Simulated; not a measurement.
The cost of calculations on GeSiH3TeF

GeSiH3TeF (SMILES F[SiH2][Te]#[GeH]) has 7 atoms, and is taken here as neutral and with spin multiplicity 3, which need not be its ground state. A run at the PBE0/def2-TZVPD level (223 basis functions) finished in 29 s, on 2 threads of an Arm Neoverse V1. Every run below took under a minute.

Neighbour distances include: Ge–Te 2.57 Å, Si–Te 2.49 Å, Si–F 1.63 Å, Ge–H 1.60 Å. Single point, run with an electronic-structure code. Settings: def2-TZVPD (223 functions); unrestricted; core potential. PBE0 took 29 s on 2 threads of an Arm Neoverse V1. Result: energy −2735.76933 hartree.

Another geometry was used too. Neighbour distances include: Ge–Te 2.55 Å, Si–Te 2.48 Å, Si–F 1.61 Å, Ge–H 1.63 Å. Single point, computed with an electronic-structure code. Settings: def2-SVP (105 functions); unrestricted; no search from other starts; core potential. r²SCAN-D4 took 5.4 s on 2 threads of an Arm Neoverse V1. Result: energy −2735.76362 hartree.

The PBE0/def2-TZVPD run was launched with:
    dft run input.yaml --threads 2 --pin off --max-ram 4350MiB --events-out events.jsonl --progress --plain --runs-dir runs

Times are wall-clock times, each measured once on a shared host, where other jobs can slow it. The times of the program are those of a development build of December 2026. Unless noted, its times include a search for a lower state from other starts. Results belong to these settings; their convergence is not shown here.
